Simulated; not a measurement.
# Timings for BH2S2: PBE, CCSD(T) and more

BH2S2 has 5 atoms, and is taken here with a charge of −1 and with spin multiplicity 1. A run at the CCSD(T)/def2-TZVPPD level (173 basis functions) took 23 s, on 2 threads of an Arm Neoverse V2.

Neighbour distances: B–S 1.73 to 1.87 Å, S–H 1.34 Å, B–H 1.21 Å. Single points, run with an electronic-structure code. Settings: def2-TZVPPD (173 functions). Hardware for each run: 2 threads of an Arm Neoverse V2.
- PBE-D4: 1.6 s; energy −822.20419 hartree
- r²SCAN-D4: 3.5 s; energy −822.51357 hartree
- B3LYP-D4: 2.6 s; energy −822.63409 hartree
- PBE0-D4: 2.3 s; energy −822.27256 hartree, HOMO–LUMO gap 4.08 eV
- ωB97M-V: 7.0 s; energy −822.52493 hartree
- CCSD(T) (11 frozen orbitals): 23 s; energy −821.56890 hartree, correlation energy −0.53391 hartree

On like hardware and at like settings, r²SCAN-D4 took about 2.2 times as long as PBE-D4, ωB97M-V about 4.5 times and CCSD(T) about 15 times.

The CCSD(T) run was launched with `dft run in.yaml --threads 2 --pin off --events-out ev --progress --plain --max-ram 4352MiB`.

Times are wall-clock times, each measured once on a host shared with other jobs, which makes it rough. The program was a development build of December 2026, and later builds may differ in speed. Unless noted, its times include a search for a lower state from other starts. The results hold for the settings shown, and need not be converged.
